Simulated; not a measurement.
# The cost of calculations on HfTe2

The system is a crystal of composition HfTe2. A run at the HSE06 level (6 atoms, 2×2×4 k mesh) needed 89 s, on one NVIDIA H100 GPU and 2 threads of an AMD EPYC 7R13 (Zen 3). Every run below took under five minutes.

Cell: 6 atoms, space group P4_2/mnm, edges of 6.919, 6.919 and 4.088 Å, angles of 90°, 32.62 Å³ per atom. Single points with forces, stress and bands on a path, run with an electronic-structure code. Settings: no spin polarisation.
- PBE (plane waves to 420 eV with PAW; 4×4×6 mesh; also fields on a grid): 15 s on 2 threads of an AMD EPYC 7R13 (Zen 3); no gap, pressure 0.5 GPa, largest force 0.098 eV/Å
- r²SCAN (plane waves to 500 eV with PAW; 4×4×6 mesh): 17 s on 2 threads of an AMD EPYC 7R13 (Zen 3); no gap, pressure 0.0 GPa, largest force 0.002 eV/Å
- HSE06 (plane waves to 420 eV with PAW; 2×2×4 mesh): 89 s on one NVIDIA H100 GPU and 2 threads of an AMD EPYC 7R13 (Zen 3); no gap, pressure 0.2 GPa, largest force 0.062 eV/Å

No ratio to PBE is drawn for r²SCAN or HSE06, since the runs differ in hardware or settings.

Starting cell: 6 atoms, space group P4_2/mnm, edges of 6.965, 6.965 and 4.057 Å, angles of 90°, 32.80 Å³ per atom. Relaxations of cell and atoms, computed with an electronic-structure code. Settings: a 4×4×6 k mesh; no spin polarisation. Hardware for each run: 2 threads of an AMD EPYC 7R13 (Zen 3).
- LDA (plane waves to 420 eV with PAW): 35 s; relaxed volume 30.40 Å³/atom, no gap
- r²SCAN (plane waves to 500 eV with PAW; also fields on a grid): 81 s; relaxed volume 32.62 Å³/atom, no gap

No cost ratio is given, since the runs differ in settings.

The r²SCAN (relaxation) run was launched with `dft run input.yaml --threads 2 --pin off --max-ram 20275MiB --backend cpu --events-out ev --progress --plain --runs-dir out`.

Times are wall-clock times, each measured once on a shared host, where other jobs can slow it. Other jobs may have used the GPU too. The program was a development build of December 2026, and later builds may differ in speed. The 2×2×4 mesh is coarse, and a denser one would cost more. Results belong to these settings; their convergence is not shown here.
